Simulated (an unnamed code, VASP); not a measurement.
# How long does HSE06 take for Hg8Cd4Te12?

The system is an interface cell of composition Hg8Cd4Te12. A run at the HSE06 level (24 atoms, 4×4×1 k mesh) finished in 28 s in the unnamed code, on one NVIDIA GB200 GPU and 8 threads of an Arm Neoverse V2.

Cell: 24 atoms, edges of 4.589, 4.589 and 45.129 Å, angles of 90°, 90° and 120°. Single point with forces, populations and analysis of states, run with the unnamed code. Settings: plane waves to 420 eV with PAW; a 4×4×1 k mesh; no spin polarisation. HSE06 took 28 s on one NVIDIA GB200 GPU and 8 threads of an Arm Neoverse V2. Result: gap 0.25 eV, largest force 0.055 eV/Å.

Another structure of this composition: 24 atoms, edges of 4.589, 4.589 and 45.128 Å, angles of 90°, 90° and 120°. Single point with forces, stress and fields on a grid, run with VASP 6.6.1. Settings: plane waves to 400 eV with PAW (Cd, Hg, Te); a 6×6×1 k mesh; no spin polarisation; PBEsol. Result: no gap, largest force 0.062 eV/Å.

The HSE06 run was launched with `dft run in.yaml --threads 8 --pin off --max-ram 118750MiB --runs-dir r --events-out ev --progress --plain --backend cuda --devices 0, --max-vram 170GiB`.

Each time is the wall time of a single run on a shared host, where other jobs can slow it. Other jobs may have used the GPU too. The unnamed code was a development build of December 2026, and later builds may differ in speed. Gaps lie between the cell's highest filled and lowest empty level on the k mesh. Results belong to these settings; their convergence is not shown here.
